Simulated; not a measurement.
# Timings for CH8AlNOSi: PBE, CCSD(T) and more

CH8AlNOSi (SMILES C[NH][AlH][O][SiH3]) has 13 atoms, and is taken here as neutral and with spin multiplicity 1. A run at the CCSD(T)/def2-TZVPP level (289 basis functions) took 4.2 min, on 4 threads of an Arm Neoverse V1.

Neighbour distances include: Si–O 1.62 Å, Al–O 1.69 Å, Al–N 1.76 Å, C–N 1.45 Å. Single points, run with an electronic-structure code. Each one ran with 4 threads of an Arm Neoverse V1.

| Method | Basis | Energy (hartree) | Correlation energy (hartree) | HOMO–LUMO gap (eV) | Dipole (D) | Wall time | Notes |
| --- | --- | --- | --- | --- | --- | --- | --- |
| PBE-D4 | def2-TZVPP (289 functions) | −704.53049 | – | 4.72 | 1.64 | 3.5 s | also forces |
| r²SCAN-D4 | def2-TZVPP (289 functions) | −704.88304 | – | 5.37 | 1.61 | 6.0 s | also forces |
| B3LYP-D4 | def2-TZVPP (289 functions) | −705.10036 | – | 6.37 | 1.56 | 7.0 s | also forces |
| PBE0-D4 | def2-TZVPP (289 functions) | −704.59783 | – | 6.81 | – | 4.2 s |  |
| ωB97X-V | def2-TZVPP (289 functions) | −704.89020 | – | 11.09 | – | 11 s |  |
| B2PLYP | def2-TZVPP (289 functions) | −704.66390 | – | – | – | 7.0 s | 13 frozen orbitals |
| MP2 | def2-QZVPP (551 functions) | −703.83192 | −0.88806 | – | – | 32 s | 13 frozen orbitals |
| CCSD(T) | def2-TZVPP (289 functions) | −703.82518 | −0.90715 | – | – | 4.2 min | 13 frozen orbitals |

On like hardware and at like settings, r²SCAN-D4/def2-TZVPP took about 1.7 times as long as PBE-D4/def2-TZVPP, and B3LYP-D4/def2-TZVPP about 2.0 times. No ratio to PBE-D4/def2-TZVPP is drawn for the other higher levels, since the runs differ in settings.

The CCSD(T)/def2-TZVPP run was launched with `dft run in.yaml --threads 4 --pin off --events-out ev --progress --plain --max-ram 10444MiB`.

Times are wall-clock times, each measured once on a host shared with other jobs, which makes it rough. The times of the program are those of a development build of December 2026. Unless noted, its times include a search for a lower state from other starts. Results belong to these settings; their convergence is not shown here.
